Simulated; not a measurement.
# How long does r²SCAN take for Ti5AlN6?

The system is a crystal of composition Ti5AlN6. A run at the r²SCAN level (12 atoms, 12×12×4 k mesh) needed 52 s, on 4 threads of an Intel Xeon Platinum 8259CL (Cascade Lake).

Cell: 12 atoms, space group P4/mmm, edges of 2.981, 2.981 and 12.734 Å, angles of 90°, 9.43 Å³ per atom. Single points with forces and stress, run with an electronic-structure code. Settings: no spin polarisation. Hardware for each run: 4 threads of an Intel Xeon Platinum 8259CL (Cascade Lake).

| Method | Basis | k mesh | Gap (eV) | Pressure (GPa) | Largest force (eV/Å) | Wall time | Notes |
| --- | --- | --- | --- | --- | --- | --- | --- |
| PBE | PAW, 420 eV | 8×8×2 | none | 0.1 | 0.072 | 4.8 s |  |
| r²SCAN | PAW, 500 eV | 12×12×4 | none | −3.4 | 0.037 | 52 s | also bands on a path, DOS and populations |

No cost ratio is given, since the runs differ in settings.

The r²SCAN run was launched with `dft run input.yaml --threads 4 --pin off --max-ram 8192MiB --backend cpu --events-out ev --progress --plain --runs-dir out`.

Each time is the wall time of a single run on a host shared with other jobs, which makes it rough. The times of the program are those of a development build of December 2026. The results hold for the settings shown, and need not be converged.
